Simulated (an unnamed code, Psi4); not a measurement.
# C2H4N: results and run times by method

C2H4N has 7 atoms, and is taken here as neutral and with spin multiplicity 2. A run at the CCSD(T)/def2-TZVPP level (149 basis functions) took 21 s in the unnamed code, on 2 threads of an Intel Xeon 6975P-C (Granite Rapids).

Neighbour distances: C–N 1.22 to 1.44 Å, C–H 1.09 to 1.10 Å. Single points, run with the unnamed code. Settings: def2-TZVPP (149 functions); unrestricted. Each one ran with 2 threads of an Intel Xeon 6975P-C (Granite Rapids).

| Method | Energy (hartree) | Correlation energy (hartree) | Wall time | Notes |
| --- | --- | --- | --- | --- |
| PBE-D4 | −133.16120 | – | 0.95 s |  |
| r²SCAN-D4 | −133.24977 | – | 1.9 s |  |
| B3LYP-D4 | −133.34137 | – | 1.2 s |  |
| PBE0-D4 | −133.16845 | – | 1.4 s |  |
| ωB97M-V | −133.26469 | – | 3.3 s |  |
| CCSD(T) | −133.04573 | −0.56190 | 21 s | 3 frozen orbitals |

No ratio to PBE-D4 is drawn for the higher levels, because of different settings or searches for a lower state.

Another geometry was used too. Neighbour distances: C–N 1.23 to 1.43 Å, C–H 1.08 to 1.09 Å. Single points, run with Psi4 1.11. Settings: unrestricted. Hardware for each run: 1 thread of an AMD EPYC 7R43 (Zen 3).

| Method | Basis | Energy (hartree) | Correlation energy (hartree) | Dipole (D) | Notes |
| --- | --- | --- | --- | --- | --- |
| BLYP | cc-pVTZ (146 functions) | −133.27532 | – | 0.85 |  |
| r²SCAN | cc-pVDZ (62 functions) | −133.20052 | – | 0.83 |  |
| B3LYP | 6-31G* (50 functions) | −133.27278 | – | 0.78 |  |
| MP2 | aug-cc-pVDZ-DK (111 functions) | −132.89919 | −0.45720 | – | no frozen orbitals; density fitting for correlation; Cartesian functions |

No ratio to BLYP/cc-pVTZ is drawn for r²SCAN/cc-pVDZ, B3LYP/6-31G* or MP2/aug-cc-pVDZ-DK, since the runs differ in settings.

The CCSD(T)/def2-TZVPP run was launched with `dft run in.yaml --threads 2 --pin off --events-out ev --progress --plain --max-ram 4352MiB`.

Times are wall-clock times, each measured once on a host shared with other jobs, which makes it rough. The unnamed code was a development build of December 2026, and later builds may differ in speed. Unless noted, its times include a search for a lower state from other starts. The results hold for the settings shown, and need not be converged.
